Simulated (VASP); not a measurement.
# NaNbO2 at 2 levels of theory: results, times and hardware

The system is a crystal of composition NaNbO2. A run at the r²SCAN level (4 atoms, 7×7×7 k mesh) finished in 7.7 min in VASP, with 1 MPI rank on an AMD EPYC 7R13 (Zen 3).

Cell: 4 atoms, space group C2/m, edges of 2.945, 3.251 and 5.698 Å, angles of 102.1°, 75° and 116.9°, 11.68 Å³ per atom. Single point with forces, stress and fields on a grid, run with VASP 6.6.1. Settings: plane waves to 660 eV with PAW (Na_pv, Nb_sv, O); a 7×7×7 k mesh; no spin polarisation. r²SCAN took 7.7 min with 1 MPI rank on an AMD EPYC 7R13 (Zen 3). Result: no gap, pressure 8.5 GPa, largest force 2.998 eV/Å.

The forces show that the atoms are well away from equilibrium. The time of r²SCAN includes a first step with PBE, which took 1.7 min. A busy host probably lengthened the run of r²SCAN.

Another cell: 4 atoms, space group C2/m, edges of 3.553, 3.553 and 6.274 Å, angles of 116.4°, 116.4° and 50.3°, 13.27 Å³ per atom. Single point with forces and stress, computed with VASP 6.6.1. Settings: plane waves to 520 eV with PAW (Na_pv, Nb_sv, O); a 6×6×4 k mesh; no spin polarisation. PBE took 45 s with 1 MPI rank on an Intel Xeon Platinum 8488C (Sapphire Rapids). Result: no gap, pressure 0.1 GPa, largest force 0.262 eV/Å.

A busy host probably lengthened the run of PBE.

Each step of the r²SCAN run was launched with `mpirun -np 1 vasp_std > vasp.out`.

Each time is the wall time of a single run on a host shared with other jobs, which makes it rough. The results hold for the settings shown, and need not be converged.
